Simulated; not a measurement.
# The cost of calculations on CH4FMgNO

CH4FMgNO has 9 atoms, and is taken here as neutral and with spin multiplicity 1. A run at the r²SCAN-D4/def2-SVP level (94 basis functions) took 2.1 s, on 2 threads of an Arm Neoverse V1. Every run below took under ten seconds.

Neighbour distances include: Mg–F 1.75 Å, Mg–O 2.21 Å, Mg–C 2.25 Å, C–O 1.31 Å. Single points, run with an electronic-structure code. Each run used 2 threads of an Arm Neoverse V1.

| Method | Basis | Energy (hartree) | Wall time | Notes |
| --- | --- | --- | --- | --- |
| r²SCAN-D4 | def2-SVP (94 functions) | −469.96372 | 2.1 s | no search from other starts |
| HF | STO-3G (33 functions) | −462.37923 | 0.14 s |  |

No ratio is drawn from the two times, since the runs differ in settings.

The r²SCAN-D4/def2-SVP run was launched with `dft run input.yaml --threads 2 --pin off --max-ram 4350MiB --events-out events.jsonl --progress --plain --runs-dir runs`.

Times are wall-clock times, each measured once on a shared host, where other jobs can slow it. The times of the program are those of a development build of December 2026. Unless noted, its times include a search for a lower state from other starts. The results hold for the settings shown, and need not be converged.
